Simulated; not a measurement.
# BSiNH3: results and run times by method

BSiNH3 has 6 atoms, and is taken here with a charge of −1 and with spin multiplicity 1. A run at the CCSD(T)/def2-TZVPPD level (173 basis functions) needed 22 s, on 2 threads of an Arm Neoverse V2. Every run below took under a minute.

Neighbour distances: Si–N 1.80 Å, B–N 1.25 Å, Si–H 1.54 Å, B–H 1.18 Å. Single points, computed with an electronic-structure code. Settings: def2-TZVPPD (173 functions). Hardware for each run: 2 threads of an Arm Neoverse V2.

| Method | Energy (hartree) | Correlation energy (hartree) | HOMO–LUMO gap (eV) | Wall time | Notes |
| --- | --- | --- | --- | --- | --- |
| PBE-D4 | −370.70493 | – | – | 1.7 s |  |
| r²SCAN-D4 | −370.88142 | – | – | 3.2 s |  |
| B3LYP-D4 | −371.00038 | – | – | 2.5 s |  |
| PBE0-D4 | −370.73345 | – | 3.24 | 2.1 s |  |
| ωB97M-V | −370.90313 | – | – | 7.5 s |  |
| CCSD(T) | −370.33534 | −0.48836 | – | 22 s | 7 frozen orbitals |

At the same numerical settings on the same kind of machine, r²SCAN-D4 took about 1.9 times as long as PBE-D4, ωB97M-V about 4.4 times and CCSD(T) about 13 times. The highest filled level lies above zero in at least one run, where the extra charge is then held only by the finite basis.

The CCSD(T) run was launched with `dft run in.yaml --threads 2 --pin off --events-out ev --progress --plain --max-ram 4352MiB`.

Times are wall-clock times, each measured once on a shared host, where other jobs can slow it. The program was a development build of December 2026, and later builds may differ in speed. Unless noted, its times include a search for a lower state from other starts. The results hold for the settings shown, and need not be converged.
